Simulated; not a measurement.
What HF and r²SCAN cost for AlBSi2H5F

AlBSi2H5F has 10 atoms, and is taken here as neutral and with spin multiplicity 1. A run at the r²SCAN-D4/def2-SVP level (107 basis functions) needed 1.1 s, on 2 threads of an Intel Xeon 6975P-C (Granite Rapids).

Neighbour distances include: Al–F 1.67 Å, B–Si 1.87 Å, Al–B 2.04 Å, Si–H 1.48 to 1.49 Å. Single points, run with an electronic-structure code. Each one ran with 2 threads of an Intel Xeon 6975P-C (Granite Rapids).

Method     Basis                     Energy (hartree)  HOMO–LUMO gap (eV)  Wall time  Notes
r²SCAN-D4  def2-SVP (107 functions)  −948.60545        2.22                1.1 s      no search from other starts
HF         STO-3G (42 functions)     −935.42244        –                   0.14 s

No ratio is drawn from the two times, since the runs differ in settings.

The r²SCAN-D4/def2-SVP run was launched with:
    dft run input.yaml --threads 2 --pin off --max-ram 4350MiB --events-out events.jsonl --progress --plain --runs-dir runs

Times are wall-clock times, each measured once on a host shared with other jobs, which makes it rough. The times of the program are those of a development build of December 2026. Unless noted, its times include a search for a lower state from other starts. The results hold for the settings shown, and need not be converged.
